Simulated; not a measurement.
# GaBNH4: results and run times by method

GaBNH4 (SMILES B=[NH+][GaH2]) has 7 atoms, and is taken here with a charge of +1 and with spin multiplicity 1. A run at the CCSD(T)/def2-TZVP level (134 basis functions) took 29 s, on 1 thread of an Arm Neoverse V2.

Neighbour distances include: Ga–N 2.03 Å, B–N 1.30 Å, Ga–H 1.54 Å, N–H 1.02 Å. Single points, computed with an electronic-structure code. Each one ran with 1 thread of an Arm Neoverse V2.
- PBE0 (def2-TZVPD, 164 functions; also forces): 6.9 s; energy −2006.26927 hartree, HOMO–LUMO gap 7.27 eV
- CCSD(T) (def2-TZVP, 134 functions; 11 frozen orbitals): 29 s; energy −2005.05363 hartree, correlation energy −0.53619 hartree

No ratio is drawn from the two times, since the runs differ in settings.

Another geometry was used too. Neighbour distances include: Ga–N 2.15 Å, B–N 1.28 Å, Ga–H 1.55 Å, N–H 1.02 Å. Single point, run with an electronic-structure code. Settings: def2-SVP (80 functions); no search from other starts. r²SCAN-D4 took 2.3 s on 1 thread of an Arm Neoverse V2. Result: energy −2006.22255 hartree.

The CCSD(T)/def2-TZVP run was launched with `dft run input.yaml --threads 1 --pin off --max-ram 2610MiB --events-out events.jsonl --progress --plain --runs-dir runs`.

Times are wall-clock times, each measured once on a host shared with other jobs, which makes it rough. The program was a development build of December 2026, and later builds may differ in speed. Unless noted, its times include a search for a lower state from other starts. Results belong to these settings; their convergence is not shown here.
